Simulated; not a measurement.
# CHGeO: results and run times by method

CHGeO has 4 atoms, and is taken here with a charge of +1 and with spin multiplicity 3, which need not be its ground state. A run at the CCSDT(Q)/cc-pVDZ level (60 basis functions) finished in 82 s, on 1 thread of an Arm Neoverse V1. Every run below took under five minutes.

Neighbour distances: C–O 1.13 Å, Ge–H 1.60 Å. No bond of normal length joins CO and GeH, which come within 2.66 Å. Single points, computed with an electronic-structure code. Settings: cc-pVDZ (60 functions); unrestricted. Each one ran with 1 thread of an Arm Neoverse V1.

| Method | Energy (hartree) | Correlation energy (hartree) | Wall time | Notes |
| --- | --- | --- | --- | --- |
| LDA | −2186.38063 | – | 4.2 s |  |
| PBE | −2190.02250 | – | 8.0 s |  |
| r²SCAN | −2190.39083 | – | 16 s | also forces |
| HF | −2188.29827 | – | 3.1 s |  |
| B3LYP | −2190.51278 | – | 4.0 s |  |
| BHLYP | −2190.39755 | – | 3.0 s |  |
| ωB97M-V | −2190.32903 | – | 16 s | also forces |
| B2PLYP | −2189.96012 | – | 4.2 s | 16 frozen orbitals |
| MP2 | −2188.61993 | −0.32165 | 5.0 s | 16 frozen orbitals |
| RPA@PBE | −2188.80001 | −0.54360 | 12 s | 16 frozen orbitals |
| CCSD(T) | −2188.65721 | −0.35894 | 23 s | 16 frozen orbitals; also forces |
| CCSDT(Q) | −2188.65912 | −0.36084 | 82 s | 16 frozen orbitals |

No ratio to PBE is drawn for the higher levels, because of different settings or searches for a lower state. CCSDT(Q) lies 1.91 millihartree below CCSD(T).

The CCSDT(Q) run was launched with `dft run in.yaml --threads 1 --pin off --events-out ev --progress --plain --max-ram 2393MiB`.

Times are wall-clock times, each measured once on a shared host, where other jobs can slow it. The times of the program are those of a development build of December 2026. Unless noted, its times include a search for a lower state from other starts. The results hold for the settings shown, and need not be converged.
